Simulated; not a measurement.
# SiCl3: results and run times by method

SiCl3 has 4 atoms, and is taken here with a charge of +2 and with spin multiplicity 2. A run at the B3LYP/6-31G* level (76 basis functions) needed 6.6 s, on 1 thread of an Arm Neoverse V1. Every run below took under a minute.

Neighbour distances: Si–Cl 1.97 Å. Single point, run with an electronic-structure code. Settings: 6-31G* (76 functions); unrestricted. B3LYP took 6.6 s on 1 thread of an Arm Neoverse V1. Result: energy −1669.23134 hartree.

Another geometry was used too. Neighbour distances: Si–Cl 1.98 Å. Single point, run with an electronic-structure code. Settings: def2-SVP (72 functions); unrestricted. PBE took 23 s on 1 thread of an Arm Neoverse V1. Result: energy −1668.03470 hartree.

The B3LYP/6-31G* run was launched with `dft run in.yaml --threads 1 --pin off --max-ram 3480MiB --events-out events.jsonl --progress --plain --runs-dir runs`.

Times are wall-clock times, each measured once on a host shared with other jobs, which makes it rough. The program was a development build of December 2026, and later builds may differ in speed. Unless noted, its times include a search for a lower state from other starts. The results hold for the settings shown, and need not be converged.
